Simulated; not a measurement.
# How long does CCSD(T) take for CH5NS?

CH5NS has 8 atoms, and is taken here as neutral and with spin multiplicity 1. A run at the CCSD(T)/def2-TZVPP level (174 basis functions) took 34 s, on 2 threads of an Arm Neoverse V1. Every run below took under a minute.

Neighbour distances include: C–S 1.63 Å, C–N 1.33 Å, N–H 1.00 to 1.01 Å, C–H 1.09 Å. No bond of normal length joins CH3NS and H2, which come within 2.36 Å. Single points, run with an electronic-structure code. Settings: def2-TZVPP (174 functions). Hardware for each run: 2 threads of an Arm Neoverse V1.
- PBE-D4: 1.6 s; energy −493.79080 hartree
- r²SCAN-D4: 3.2 s; energy −493.99544 hartree
- B3LYP-D4: 2.3 s; energy −494.11169 hartree
- PBE0-D4: 2.2 s; energy −493.82619 hartree, HOMO–LUMO gap 5.26 eV
- ωB97M-V: 7.0 s; energy −494.00329 hartree
- CCSD(T) (7 frozen orbitals): 34 s; energy −493.40772 hartree, correlation energy −0.63554 hartree

With matching settings and hardware, r²SCAN-D4 took about 2.1 times as long as PBE-D4, ωB97M-V about 4.5 times and CCSD(T) about 22 times.

The CCSD(T) run was launched with `dft run in.yaml --threads 2 --pin off --events-out ev --progress --plain --max-ram 4352MiB`.

Times are wall-clock times, each measured once on a shared host, where other jobs can slow it. The program was a development build of December 2026, and later builds may differ in speed. Unless noted, its times include a search for a lower state from other starts. The results hold for the settings shown, and need not be converged.
